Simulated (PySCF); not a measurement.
# C6H9NSe: results and run times by method

C6H9NSe (SMILES C=CC(=[Se])N(C)C=C) has 17 atoms, and is taken here as neutral and with spin multiplicity 1. A run at the B3LYP/pcSseg-1 level (205 basis functions) needed 15 s in PySCF, on 1 thread of an Arm Neoverse V2.

Neighbour distances: C–Se 1.81 Å, C–N 1.35 to 1.44 Å, C–C 1.33 to 1.46 Å, C–H 1.07 to 1.09 Å. Single point, computed with PySCF 2.14.0 (with in-house routines). Settings: pcSseg-1 (205 functions); density fitting; continuum solvent, dichloromethane. B3LYP took 15 s on 1 thread of an Arm Neoverse V2. Result: energy −2690.07152 hartree, HOMO–LUMO gap 3.40 eV, dipole 5.05 D.

Another geometry was used too. Neighbour distances: C–Se 1.78 Å, C–N 1.38 to 1.45 Å, C–C 1.33 to 1.44 Å, C–H 1.07 to 1.10 Å. The geometry need not be a minimum. Single point, computed with PySCF 2.14.0 (with in-house routines). Settings: pcSseg-1 (205 functions); density fitting; continuum solvent, acetonitrile. PBE0 took 18 s on 1 thread of an Arm Neoverse V1. Result: energy −2689.35839 hartree, HOMO–LUMO gap 2.81 eV, dipole 3.93 D.

Each time is the wall time of a single run on a shared host, where other jobs can slow it. Results belong to these settings; their convergence is not shown here.
